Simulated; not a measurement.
# Timings for C14H8N2: PBE, PBE0-DH and more

C14H8N2 (SMILES N#Cc1ccccc1-c1ccccc1C#N) has 24 atoms, and is taken here as neutral and with spin multiplicity 3, which need not be its ground state. A run at the PBE0-DH/6-31G* level (240 basis functions) finished in 2.3 min, on 4 threads of an Intel Xeon 6975P-C (Granite Rapids). Every run below took under five minutes.

Neighbour distances: C–N 1.17 Å, C–C 1.40 to 1.49 Å, C–H 1.10 Å. Single points, run with an electronic-structure code. Settings: unrestricted. Each one ran with 4 threads of an Intel Xeon 6975P-C (Granite Rapids).

| Method | Basis | Energy (hartree) | Wall time | Notes |
| --- | --- | --- | --- | --- |
| PBE-D4 | def2-SVP (264 functions) | −646.42741 | 14 s | no search from other starts; started from an earlier run |
| PBE0-D4 | def2-SVP (264 functions) | −646.45176 | 17 s | no search from other starts |
| PBE0-DH | 6-31G* (240 functions) | −646.82923 | 2.3 min | 16 frozen orbitals; density fitting; also forces |

No ratio to PBE-D4/def2-SVP is drawn for PBE0-D4/def2-SVP or PBE0-DH/6-31G*, since the runs differ in settings. ⟨S²⟩ of the unrestricted determinant reaches 2.16, against 2.00 for a pure spin state.

The PBE0-DH/6-31G* run was launched with `dft run in.yaml --threads 4 --pin off --events-out ev --progress --plain --max-ram 6963MiB`.

Times are wall-clock times, each measured once on a host shared with other jobs, which makes it rough. The times of the program are those of a development build of December 2026. Unless noted, its times include a search for a lower state from other starts. The results hold for the settings shown, and need not be converged.
